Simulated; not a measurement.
# Timings for C5H7FS: r²SCAN, CCSD(T) and more

C5H7FS (SMILES CC1=CC(F)CS1) has 14 atoms, and is taken here as neutral and with spin multiplicity 1. A run at the CCSD(T)/def2-SVP level (137 basis functions) finished in 27 s, on 4 threads of an Arm Neoverse V1. Every run below took under a minute.

Neighbour distances: C–S 1.77 to 1.83 Å, C–F 1.40 Å, C–C 1.35 to 1.53 Å, C–H 1.09 to 1.10 Å. Single points, computed with an electronic-structure code. Each one ran with 4 threads of an Arm Neoverse V1.

| Method | Basis | Energy (hartree) | Correlation energy (hartree) | Wall time | Notes |
| --- | --- | --- | --- | --- | --- |
| MP2 | def2-TZVPP (326 functions) | −691.73865 | −1.24592 | 9.3 s | 11 frozen orbitals |
| CCSD(T) | def2-SVP (137 functions) | −691.10061 | −1.08728 | 27 s | 11 frozen orbitals |

No cost ratio is given, since the runs differ in settings.

Another geometry was used too. Neighbour distances: C–S 1.76 to 1.83 Å, C–F 1.39 Å, C–C 1.33 to 1.53 Å, C–H 1.08 to 1.10 Å. Single point, run with an electronic-structure code. Settings: def2-SVP (137 functions); no search from other starts. r²SCAN-D4 took 2.0 s on 4 threads of an Arm Neoverse V1. Result: energy −692.23198 hartree.

The CCSD(T)/def2-SVP run was launched with `dft run input.yaml --threads 4 --pin off --max-ram 7830MiB --events-out events.jsonl --progress --plain --runs-dir runs`.

Times are wall-clock times, each measured once on a host shared with other jobs, which makes it rough. The times of the program are those of a development build of December 2026. Unless noted, its times include a search for a lower state from other starts. The results hold for the settings shown, and need not be converged.
